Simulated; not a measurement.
# What HF and r²SCAN cost for C3H11GaOSi

C3H11GaOSi has 17 atoms, and is taken here as neutral and with spin multiplicity 1. A run at the r²SCAN-D4/def2-SVP level (161 basis functions) finished in 1.8 s, on 2 threads of an AMD EPYC 9R45 (Zen 5). Every run below took under ten seconds.

Neighbour distances include: Ga–O 2.13 Å, Ga–C 2.03 Å, Si–C 1.89 Å, C–O 1.41 to 1.48 Å. Single points, run with an electronic-structure code. Hardware for each run: 2 threads of an AMD EPYC 9R45 (Zen 5).

| Method | Basis | Energy (hartree) | HOMO–LUMO gap (eV) | Wall time | Notes |
| --- | --- | --- | --- | --- | --- |
| r²SCAN-D4 | def2-SVP (161 functions) | −2409.82657 | 5.33 | 1.8 s | no search from other starts |
| HF | STO-3G (58 functions) | −2378.93537 | – | 0.32 s |  |

No ratio is drawn from the two times, since the runs differ in settings.

The r²SCAN-D4/def2-SVP run was launched with `dft run input.yaml --threads 2 --pin off --max-ram 5220MiB --events-out events.jsonl --progress --plain --runs-dir runs`.

Times are wall-clock times, each measured once on a shared host, where other jobs can slow it. The program was a development build of December 2026, and later builds may differ in speed. Unless noted, its times include a search for a lower state from other starts. The results hold for the settings shown, and need not be converged.
